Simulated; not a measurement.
# The cost of calculations on C5H7AlO

C5H7AlO (SMILES C[c-]1[cH+][c-]2[o+]([cH+]1)[AlH2-]2) has 14 atoms, and is taken here as neutral and with spin multiplicity 1. A run at the r²SCAN-D4/def2-SVP level (137 basis functions) took 1.9 s, on 4 threads of an Arm Neoverse V1. Every run below took under ten seconds.

Neighbour distances include: Al–O 1.87 Å, Al–C 1.96 Å, C–O 1.34 to 1.43 Å, C–C 1.36 to 1.49 Å. Single points, run with an electronic-structure code. Each run used 4 threads of an Arm Neoverse V1.
- r²SCAN-D4 (def2-SVP, 137 functions; no search from other starts): 1.9 s; energy −511.88427 hartree
- HF (STO-3G, 46 functions): 0.18 s; energy −503.92366 hartree

No cost ratio is given, since the runs differ in settings.

The r²SCAN-D4/def2-SVP run was launched with `dft run input.yaml --threads 4 --pin off --max-ram 7830MiB --events-out events.jsonl --progress --plain --runs-dir runs`.

Times are wall-clock times, each measured once on a shared host, where other jobs can slow it. The times of the program are those of a development build of December 2026. Unless noted, its times include a search for a lower state from other starts. The results hold for the settings shown, and need not be converged.
